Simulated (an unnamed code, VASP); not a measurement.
# The cost of calculations on Y2AsN3

The system is a crystal of composition Y2AsN3. A relaxation of cell and atoms at the r²SCAN+rVV10 level (6 atoms, 10×10×10 k mesh) took 3.3 min in the unnamed code, on 2 threads of an Intel Xeon Platinum 8259CL (Cascade Lake).

Starting cell: 6 atoms, space group Immm, edges of 6.674 Å, angles of 151.2°, 146.9° and 44.4°, 12.97 Å³ per atom. Relaxation of cell and atoms, computed with the unnamed code. Settings: plane waves to 500 eV with PAW; a 10×10×10 k mesh; no spin polarisation. r²SCAN+rVV10 took 3.3 min on 2 threads of an Intel Xeon Platinum 8259CL (Cascade Lake). Result: relaxed volume 13.14 Å³/atom, no gap.

The cell is the same as at the start above. Single point with forces and stress, run with VASP 6.6.1. Settings: plane waves to 600 eV with PAW (As, N, Y_sv); an 8×8×8 k mesh; no spin polarisation; PBEsol. Result: no gap, pressure 0.2 GPa, largest force 0.037 eV/Å.

The r²SCAN+rVV10 run was launched with `dft run input.yaml --threads 2 --pin off --max-ram 2211MiB --backend cpu --events-out ev --progress --plain --runs-dir out`.

Each time is the wall time of a single run on a shared host, where other jobs can slow it. The times of the unnamed code are those of a development build of December 2026. The results hold for the settings shown, and need not be converged.
